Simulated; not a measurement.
# The cost of calculations on CH8AlBSi

CH8AlBSi (SMILES C[BH][AlH][SiH3]) has 12 atoms, and is taken here as neutral and with spin multiplicity 1. A run at the CCSD(T)/def2-SVP level (104 basis functions) needed 15 s, on 2 threads of an AMD EPYC 7571. Every run below took under a minute.

Neighbour distances include: Al–Si 2.47 Å, Al–B 2.12 Å, B–C 1.56 Å, Si–H 1.49 Å. Single points, run with an electronic-structure code. Each one ran with 2 threads of an AMD EPYC 7571.

| Method | Basis | Energy (hartree) | Correlation energy (hartree) | HOMO–LUMO gap (eV) | Dipole (D) | Wall time | Notes |
| --- | --- | --- | --- | --- | --- | --- | --- |
| LDA | def2-TZVPP (258 functions) | −596.73462 | – | 2.84 | – | 4.3 s |  |
| BLYP-D4 | def2-TZVPP (258 functions) | −599.64325 | – | 3.07 | – | 8.0 s |  |
| B97M-V | def2-TZVPP (258 functions) | −599.56055 | – | 3.43 | – | 32 s |  |
| r²SCAN-D4 | def2-TZVPP (258 functions) | −599.57466 | – | 3.52 | 1.47 | 17 s | also forces |
| HSE06-D4 | def2-TZVPP (258 functions) | −599.33527 | – | 4.22 | – | 14 s |  |
| LC-ωPBE | def2-TZVPP (258 functions) | −599.45606 | – | 9.56 | – | 14 s |  |
| PBE0-D4 | def2-TZVPP (258 functions) | −599.35370 | – | 4.98 | – | 13 s |  |
| PBE-QIDH | def2-TZVPP (258 functions) | −599.16021 | – | – | – | 25 s | 12 frozen orbitals |
| MP2 | def2-TZVPP (258 functions) | −598.53801 | −0.48159 | – | – | 14 s | 12 frozen orbitals |
| RPA@PBE | def2-TZVPP (258 functions) | −598.94348 | −0.93828 | – | – | 19 s | 12 frozen orbitals |
| CCSD(T) | def2-SVP (104 functions) | −598.27367 | −0.47377 | – | – | 15 s | 12 frozen orbitals |

With matching settings and hardware, PBE-QIDH/def2-TZVPP took about 5.9 times as long as LDA/def2-TZVPP, MP2/def2-TZVPP about 3.2 times and RPA@PBE/def2-TZVPP about 4.5 times. No ratio to LDA/def2-TZVPP is drawn for r²SCAN-D4/def2-TZVPP or CCSD(T)/def2-SVP, since the runs differ in settings.

The CCSD(T)/def2-SVP run was launched with `dft run in.yaml --threads 2 --pin off --events-out ev --progress --plain --max-ram 4352MiB`.

Each time is the wall time of a single run on a host shared with other jobs, which makes it rough. The program was a development build of December 2026, and later builds may differ in speed. Unless noted, its times include a search for a lower state from other starts. The results hold for the settings shown, and need not be converged.
